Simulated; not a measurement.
# C2H8OSi2 at 3 levels of theory: results, times and hardware

C2H8OSi2 (SMILES [SiH3]C1OC1[SiH3]) has 13 atoms, and is taken here as neutral and with spin multiplicity 1. A run at the CCSD(T)/def2-SVP level (118 basis functions) finished in 6.0 s, on 2 threads of an Intel Xeon 6975P-C (Granite Rapids). Every run below took under ten seconds.

Neighbour distances include: Si–C 1.90 Å, C–O 1.43 Å, C–C 1.49 Å, Si–H 1.49 Å. Single points, run with an electronic-structure code. Each run used 2 threads of an Intel Xeon 6975P-C (Granite Rapids).

| Method | Basis | Energy (hartree) | Correlation energy (hartree) | Wall time | Notes |
| --- | --- | --- | --- | --- | --- |
| MP2 | def2-TZVPP (289 functions) | −733.95457 | −0.82155 | 7.2 s | 13 frozen orbitals |
| CCSD(T) | def2-SVP (118 functions) | −733.49283 | −0.74588 | 6.0 s | 13 frozen orbitals |

No cost ratio is given, since the runs differ in settings.

Another geometry was used too. Neighbour distances include: Si–C 1.89 Å, C–O 1.41 Å, C–C 1.47 Å, Si–H 1.46 to 1.47 Å. Single point, run with an electronic-structure code. Settings: def2-SVP (118 functions); no search from other starts. r²SCAN-D4 took 1.2 s on 2 threads of an Intel Xeon 6975P-C (Granite Rapids). Result: energy −734.71895 hartree, HOMO–LUMO gap 6.22 eV.

The CCSD(T)/def2-SVP run was launched with `dft run input.yaml --threads 2 --pin off --max-ram 5220MiB --events-out events.jsonl --progress --plain --runs-dir runs`.

Each time is the wall time of a single run on a host shared with other jobs, which makes it rough. The program was a development build of December 2026, and later builds may differ in speed. Unless noted, its times include a search for a lower state from other starts. Results belong to these settings; their convergence is not shown here.
